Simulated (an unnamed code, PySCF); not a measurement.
# C3H4BrF

C3H4BrF (SMILES C=CC(F)Br) has 9 atoms, and is taken here as neutral and with spin multiplicity 1. A run at the CAM-B3LYP/def2-TZVP level (196 basis functions) finished in PySCF, on 1 thread of an Arm Neoverse V1.

Neighbour distances: C–Br 1.99 Å, C–F 1.35 Å, C–C 1.32 to 1.49 Å, C–H 1.08 to 1.10 Å. Single points, computed with the unnamed code. Each one ran with 2 threads of an Intel Xeon at 2.7 GHz.
- r²SCAN-D4 (def2-SVP, 108 functions; no search from other starts): 2.1 s; energy −2790.09403 hartree
- HF (STO-3G, 42 functions): 0.34 s; energy −2757.19665 hartree

Neighbour distances: C–Br 1.99 Å, C–F 1.35 Å, C–C 1.32 to 1.49 Å, C–H 1.08 to 1.10 Å. Single point, run with PySCF 2.14.0 (with in-house routines). Settings: def2-TZVP (196 functions); density fitting; CAM-B3LYP. Result: energy −2790.81817 hartree, HOMO–LUMO gap 9.23 eV, dipole 2.14 D.

The r²SCAN-D4/def2-SVP run was launched with `dft run input.yaml --threads 2 --pin off --max-ram 4350MiB --events-out events.jsonl --progress --plain --runs-dir runs`.

Times are wall-clock times, each measured once on a host shared with other jobs, which makes it rough. The times of the unnamed code are those of a development build of December 2026. Unless noted, its times include a search for a lower state from other starts. Results belong to these settings; their convergence is not shown here.
